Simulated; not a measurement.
# What PBE and RPA@PBE cost for C10H12N2Ru

C10H12N2Ru has 25 atoms, and is taken here as neutral and with spin multiplicity 1. A run at the RPA@PBE/def2-SVP level (259 basis functions) needed 22 s, on 4 threads of an Arm Neoverse V2, building on an earlier run.

Neighbour distances include: Ru–C 2.17 to 2.24 Å, C–N 1.40 Å, C–C 1.44 to 1.45 Å, N–H 1.02 Å. Single points, run with an electronic-structure code. Each one ran with 4 threads of an Arm Neoverse V2.

| Method | Basis | Energy (hartree) | Correlation energy (hartree) | HOMO–LUMO gap (eV) | Wall time | Notes |
| --- | --- | --- | --- | --- | --- | --- |
| PBE-D4 | def2-SVP (259 functions) | −591.81990 | – | 3.59 | 7.0 s | no search from other starts; core potential; started from an earlier run |
| r²SCAN-D4 | def2-TZVP (484 functions) | −592.71245 | – | 3.94 | 27 s | no search from other starts; core potential; started from an earlier run |
| HF | STO-3G (99 functions) | −4886.21576 | – | 14.06 | 1.7 s | no search from other starts |
| PBE0-D4 | def2-SVP (259 functions) | −591.81610 | – | 6.00 | 12 s | no search from other starts; core potential; started from an earlier run |
| PBE0-DH | STO-3G (99 functions) | −4890.31532 | – | – | 19 s | 26 frozen orbitals; also forces |
| MP2 | def2-SVP (259 functions) | −590.43789 | −2.17012 | – | 12 s | 12 frozen orbitals; no search from other starts; core potential; started from an earlier run |
| RPA@PBE | def2-SVP (259 functions) | −591.35268 | −3.21165 | – | 22 s | 12 frozen orbitals; no search from other starts; core potential; started from an earlier run |

No ratio to PBE-D4/def2-SVP is drawn for the higher levels, because of different settings or a start from an earlier run.

The RPA@PBE/def2-SVP run was launched with `dft run in.yaml --threads 4 --pin off --events-out ev --progress --plain --max-ram 6963MiB`.

Times are wall-clock times, each measured once on a shared host, where other jobs can slow it. The program was a development build of December 2026, and later builds may differ in speed. Unless noted, its times include a search for a lower state from other starts. The results hold for the settings shown, and need not be converged.
